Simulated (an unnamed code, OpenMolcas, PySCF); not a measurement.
# HS at 12 levels of theory: results, times and hardware

HS (SMILES [SH]) has 2 atoms, and is taken here as neutral and with spin multiplicity 4, which need not be its ground state.

Neighbour distances: S–H 1.35 Å. Single points, computed with PySCF 2.14.0. Settings: 6-31G* (20 functions); unrestricted. Each run used 1 thread of an AMD EPYC 7R43 (Zen 3).

| Method | Energy (hartree) | Correlation energy (hartree) | Dipole (D) | Wall time | Notes |
| --- | --- | --- | --- | --- | --- |
| PBE | −398.32014 | – | 0.61 | 2.2 s |  |
| SVWN5 | −397.09413 | – | 0.64 | 1.6 s |  |
| r²SCAN | −398.46984 | – | 0.60 | 3.0 s |  |
| B3LYP | −398.51444 | – | 0.64 | 2.2 s |  |
| M06-2X | −398.46320 | – | 0.66 | 3.3 s |  |
| PBE0 | −398.35738 | – | 0.63 | 2.1 s |  |
| B2PLYP | −398.35133 | – | – | 2.4 s | 5 frozen orbitals |
| MP2 | −397.94210 | −0.07985 | – | 0.97 s | 5 frozen orbitals |
| CISD | −397.95965 | −0.09740 | – | 0.93 s | 5 frozen orbitals |
| CCSD(T) | −397.96339 | −0.10115 | – | 1.1 s | 5 frozen orbitals |
| CCSDT | −397.96374 | −0.10149 | – | 1.9 s | 5 frozen orbitals |

On like hardware and at like settings, M06-2X took about 1.1 times as long as r²SCAN. No ratio to r²SCAN is drawn for the other higher levels, because of a very short run. CCSDT lies 0.35 millihartree below CCSD(T).

The geometry is the same as above. Single points, run with OpenMolcas 26.06. Settings: 3-21G (15 functions). Each one ran with 1 thread of an Arm Neoverse V1.

| Method | Energy (hartree) | Dipole (D) | Notes |
| --- | --- | --- | --- |
| PBE | −396.34243 | 1.15 | unrestricted |
| r²SCAN | −396.47249 | 1.14 | unrestricted |
| HF | −395.90637 | 1.07 | unrestricted |
| B3LYP | −396.54208 | 1.16 | unrestricted |
| CCSD(T) | −395.93920 | – | 5 frozen orbitals; restricted open-shell |

Neighbour distances: S–H 1.35 Å. Single points, computed with the unnamed code. Settings: def2-QZVPP (100 functions); unrestricted.

| Method | Energy (hartree) | Correlation energy (hartree) | Hardware | Notes |
| --- | --- | --- | --- | --- |
| PBE | −398.39325 | – | 1 thread, Arm Neoverse V2 |  |
| r²SCAN | −398.53834 | – | 1 thread, Arm Neoverse V2 |  |
| HF | −397.92627 | – | 1 thread, Arm Neoverse V2 |  |
| PBE0 | −398.42540 | – | 1 thread, Arm Neoverse V2 |  |
| B2PLYP | −398.43860 | – | 1 thread, Arm Neoverse V2 | 5 frozen orbitals |
| CCSD(T) | −398.09990 | −0.17362 | 4 threads, Arm Neoverse V2 | 5 frozen orbitals |

No ratio to PBE is drawn for the higher levels, because of different hardware or searches for a lower state.

The CCSD(T)/def2-QZVPP run was launched with `dft run in.yaml --threads 4 --pin off --events-out ev --progress --plain --max-ram 9574MiB`.

Times are wall-clock times, each measured once on a host shared with other jobs, which makes it rough. The results hold for the settings shown, and need not be converged.
